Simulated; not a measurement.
# How long does CCSD(T) take for GaSnSiH2?

GaSnSiH2 has 5 atoms, and is taken here with a charge of −1 and with spin multiplicity 1. A run at the CCSD(T)/def2-SVPD level (110 basis functions) needed 7.5 s, on 2 threads of an Intel Xeon Platinum 8488C (Sapphire Rapids).

Neighbour distances: Ga–Sn 2.88 Å, Sn–Si 2.46 Å, Ga–Si 2.69 Å, Si–H 1.53 to 1.60 Å. Single points, computed with an electronic-structure code. Settings: core potential. Each run used 2 threads of an Intel Xeon Platinum 8488C (Sapphire Rapids).
- PBE0 (def2-TZVPD, 171 functions; also forces): 7.8 s; energy −2429.53445 hartree, HOMO–LUMO gap 2.75 eV
- MP2 (def2-TZVPPD, 192 functions; 18 frozen orbitals): 7.5 s; energy −2427.38708 hartree, correlation energy −0.68279 hartree
- CCSD(T) (def2-SVPD, 110 functions; 18 frozen orbitals): 7.5 s; energy −2426.82700 hartree, correlation energy −0.47886 hartree

No ratio to PBE0/def2-TZVPD is drawn for MP2/def2-TZVPPD or CCSD(T)/def2-SVPD, since the runs differ in settings.

The CCSD(T)/def2-SVPD run was launched with `dft run input.yaml --threads 2 --pin off --max-ram 4350MiB --events-out events.jsonl --progress --plain --runs-dir runs`.

Each time is the wall time of a single run on a shared host, where other jobs can slow it. The program was a development build of December 2026, and later builds may differ in speed. Unless noted, its times include a search for a lower state from other starts. Results belong to these settings; their convergence is not shown here.
